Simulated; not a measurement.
# The cost of calculations on B2Ge3C3

The system is a crystal of composition B2Ge3C3. A run at the r²SCAN level (8 atoms, 8×8×6 k mesh) finished in 62 s, on 1 thread of an Intel Xeon Platinum 8488C (Sapphire Rapids). Every run below took under five minutes.

Cell: 8 atoms, space group C2, edges of 4.918, 4.918 and 5.937 Å, angles of 112.2°, 112.2° and 59.7°, 13.96 Å³ per atom. Single points with forces and stress, run with an electronic-structure code. Settings: an 8×8×6 k mesh; no spin polarisation. Each run used 1 thread of an Intel Xeon Platinum 8488C (Sapphire Rapids).
- PBE (plane waves to 420 eV with PAW; also bands on a path, DOS, Bader charges, populations and fields on a grid): 4.0 min; no gap, pressure 0.0 GPa, largest force 0.010 eV/Å
- r²SCAN (plane waves to 500 eV with PAW): 62 s; no gap, pressure −2.6 GPa, largest force 0.299 eV/Å

No ratio is drawn from the two times, since the runs differ in settings.

The r²SCAN run was launched with `dft run input.yaml --threads 1 --pin off --max-ram 2560MiB --backend cpu --events-out ev --progress --plain --runs-dir out`.

Times are wall-clock times, each measured once on a host shared with other jobs, which makes it rough. The times of the program are those of a development build of December 2026. Results belong to these settings; their convergence is not shown here.
